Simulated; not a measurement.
# Timings for C4H6O2Zn: BLYP, CCSD(T) and more

C4H6O2Zn (SMILES [CH3][Zn-]1[O]C=CC=[O+]1) has 13 atoms, and is taken here as neutral and with spin multiplicity 1. A run at the CCSD(T)/def2-SVP level (145 basis functions) took 21 s, on 8 threads of an Arm Neoverse V1. Every run below took under a minute.

Neighbour distances include: Zn–O 1.97 Å, Zn–C 1.94 Å, C–O 1.26 Å, C–C 1.39 Å. Single points, run with an electronic-structure code. Each one ran with 8 threads of an Arm Neoverse V1.

| Method | Basis | Energy (hartree) | Correlation energy (hartree) | HOMO–LUMO gap (eV) | Dipole (D) | Wall time | Notes |
| --- | --- | --- | --- | --- | --- | --- | --- |
| BLYP-D4 | def2-TZVPP (334 functions) | −2086.05478 | – | 3.52 | – | 2.8 s |  |
| revPBE-D4 | def2-TZVPP (334 functions) | −2085.85455 | – | 3.52 | – | 2.7 s |  |
| B97M-V | def2-TZVPP (334 functions) | −2085.63962 | – | 3.96 | – | 12 s |  |
| r²SCAN-D4 | def2-TZVPP (334 functions) | −2085.86077 | – | 3.87 | 2.17 | 5.5 s | also forces |
| HSE06-D4 | def2-TZVPP (334 functions) | −2085.42456 | – | 4.73 | – | 4.7 s |  |
| PBE0-D4 | def2-TZVPP (334 functions) | −2085.44239 | – | 5.51 | – | 4.5 s |  |
| ωB97X-V | def2-TZVPP (334 functions) | −2085.76704 | – | 9.88 | – | 9.5 s |  |
| B2PLYP | def2-TZVPP (334 functions) | −2085.51850 | – | – | – | 8.5 s | 15 frozen orbitals |
| MP2 | def2-TZVPP (334 functions) | −2084.26160 | −1.61635 | – | – | 6.0 s | 15 frozen orbitals |
| RPA@PBE | def2-TZVPP (334 functions) | −2084.92974 | −2.39614 | – | – | 9.5 s | 15 frozen orbitals |
| CCSD(T) | def2-SVP (145 functions) | −2083.30919 | −1.25742 | – | – | 21 s | 15 frozen orbitals |

On like hardware and at like settings, B2PLYP/def2-TZVPP took about 3.1 times as long as BLYP-D4/def2-TZVPP, MP2/def2-TZVPP about 2.2 times and RPA@PBE/def2-TZVPP about 3.4 times. No ratio to BLYP-D4/def2-TZVPP is drawn for r²SCAN-D4/def2-TZVPP or CCSD(T)/def2-SVP, since the runs differ in settings.

The CCSD(T)/def2-SVP run was launched with `dft run in.yaml --threads 8 --pin off --events-out ev --progress --plain --max-ram 18278MiB`.

Each time is the wall time of a single run on a shared host, where other jobs can slow it. The times of the program are those of a development build of December 2026. Unless noted, its times include a search for a lower state from other starts. The results hold for the settings shown, and need not be converged.
